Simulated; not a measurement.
The cost of calculations on Ta5AlB2

The system is a crystal of composition Ta5AlB2. A run at the r²SCAN level (16 atoms, 6×6×6 k mesh) finished in 41 s, on 1 thread of an AMD EPYC 9R45 (Zen 5). Every run below took under five minutes.

Cell: 16 atoms, space group Cmcm, edges of 7.428, 7.428 and 5.101 Å, angles of 90°, 90° and 56.9°, 14.73 Å³ per atom. Single points with forces and stress, run with an electronic-structure code. Settings: a 6×6×6 k mesh; no spin polarisation. Hardware for each run: 1 thread of an AMD EPYC 9R45 (Zen 5).

Method  Basis        Gap (eV)  Pressure (GPa)  Largest force (eV/Å)  Wall time  Notes
PBE     PAW, 420 eV  none      0.0             0.003                 1.8 min    also bands on a path, DOS, populations and fields on a grid
r²SCAN  PAW, 500 eV  none      −2.7            0.055                 41 s

No cost ratio is given, since the runs differ in settings.

The r²SCAN run was launched with:
    dft run input.yaml --threads 1 --pin off --max-ram 2560MiB --backend cpu --events-out ev --progress --plain --runs-dir out

Times are wall-clock times, each measured once on a shared host, where other jobs can slow it. The times of the program are those of a development build of December 2026. The results hold for the settings shown, and need not be converged.
